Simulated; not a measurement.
# Timings for BH2BrCl2: HF and B3LYP

BH2BrCl2 has 6 atoms, and is taken here as neutral and with spin multiplicity 1. A geometry optimisation at the B3LYP-D4/def2-SVP level (92 basis functions) took 17 s, on 2 threads of an Intel Xeon Platinum 8259CL (Cascade Lake).

Neighbour distances at the start: B–Br 2.01 Å, B–Cl 1.73 Å, Cl–H 1.33 Å, B–H 1.19 Å. No bond of normal length joins BHBrCl and HCl, which come within 2.75 Å. Geometry optimisation, run with an electronic-structure code. Settings: def2-SVP (92 functions). B3LYP-D4 took 17 s on 2 threads of an Intel Xeon Platinum 8259CL (Cascade Lake). Result: energy −3520.12392 hartree, dipole 0.76 D.

Neighbour distances at the start: B–Br 2.00 Å, B–Cl 1.74 Å, Cl–H 1.32 Å, B–H 1.18 Å. No bond of normal length joins BHBrCl and HCl, which come within 2.75 Å. Geometry optimisation, run with an electronic-structure code. Settings: def2-SVP (92 functions). HF took 19 s on 1 thread of an Arm Neoverse V1. Result: energy −3516.71536 hartree, dipole 0.95 D.

The B3LYP-D4 run was launched with `dft run input.yaml --threads 2 --pin off --max-ram 3072MiB --backend cpu --events-out ev --progress --plain --runs-dir out`.

Each time is the wall time of a single run on a host shared with other jobs, which makes it rough. The program was a development build of December 2026, and later builds may differ in speed. Unless noted, its times include a search for a lower state from other starts. Results belong to these settings; their convergence is not shown here.
